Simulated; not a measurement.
# The cost of calculations on C4H4BClO

C4H4BClO (SMILES OC1=CB(Cl)C=C1) has 11 atoms, and is taken here as neutral and with spin multiplicity 1. A run at the CCSD(T)/def2-SVP level (122 basis functions) needed 39 s, on 2 threads of an AMD EPYC 7R43 (Zen 3). Every run below took under a minute.

Neighbour distances include: B–Cl 1.76 Å, C–O 1.34 Å, C–C 1.35 to 1.51 Å, B–C 1.54 to 1.60 Å. Single points, run with an electronic-structure code. Each one ran with 2 threads of an AMD EPYC 7R43 (Zen 3).
- MP2 (def2-TZVPP, 284 functions; 11 frozen orbitals): 25 s; energy −714.10204 hartree, correlation energy −1.13614 hartree
- CCSD(T) (def2-SVP, 122 functions; 11 frozen orbitals): 39 s; energy −713.51268 hartree, correlation energy −0.98947 hartree

No cost ratio is given, since the runs differ in settings.

Another geometry was used too. Neighbour distances include: B–Cl 1.69 Å, C–O 1.34 Å, C–C 1.33 to 1.49 Å, B–C 1.54 to 1.60 Å. Single point, computed with an electronic-structure code. Settings: def2-SVP (122 functions); no search from other starts. r²SCAN-D4 took 4.5 s on 2 threads of an AMD EPYC 7R43 (Zen 3). Result: energy −714.60281 hartree, HOMO–LUMO gap 2.14 eV.

The CCSD(T)/def2-SVP run was launched with `dft run input.yaml --threads 2 --pin off --max-ram 5220MiB --events-out events.jsonl --progress --plain --runs-dir runs`.

Each time is the wall time of a single run on a shared host, where other jobs can slow it. The program was a development build of December 2026, and later builds may differ in speed. Unless noted, its times include a search for a lower state from other starts. Results belong to these settings; their convergence is not shown here.
